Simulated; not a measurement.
# How long does r²SCAN take for CH4CuFSi?

CH4CuFSi (SMILES FC[SiH+][CuH-]) has 8 atoms, and is taken here as neutral and with spin multiplicity 1. A run at the r²SCAN-D4/def2-SVP level (97 basis functions) needed 6.3 s, on 1 thread of an Intel Xeon at 2.5 GHz (Skylake/Cascade Lake). Every run below took under a minute.

Neighbour distances include: Cu–Si 2.26 Å, Si–C 1.96 Å, C–F 1.38 Å, Cu–H 1.55 Å. Single points, run with an electronic-structure code. Hardware for each run: 1 thread of an Intel Xeon at 2.5 GHz (Skylake/Cascade Lake).

| Method | Basis | Energy (hartree) | Wall time | Notes |
| --- | --- | --- | --- | --- |
| r²SCAN-D4 | def2-SVP (97 functions) | −2069.73919 | 6.3 s | no search from other starts |
| HF | STO-3G (41 functions) | −2043.62702 | 12 s |  |

No cost ratio is given, since the runs differ in settings. A busy host probably lengthened the run of HF/STO-3G.

The r²SCAN-D4/def2-SVP run was launched with `dft run input.yaml --threads 1 --pin off --max-ram 2610MiB --events-out events.jsonl --progress --plain --runs-dir runs`.

Each time is the wall time of a single run on a host shared with other jobs, which makes it rough. The program was a development build of December 2026, and later builds may differ in speed. Unless noted, its times include a search for a lower state from other starts. Results belong to these settings; their convergence is not shown here.
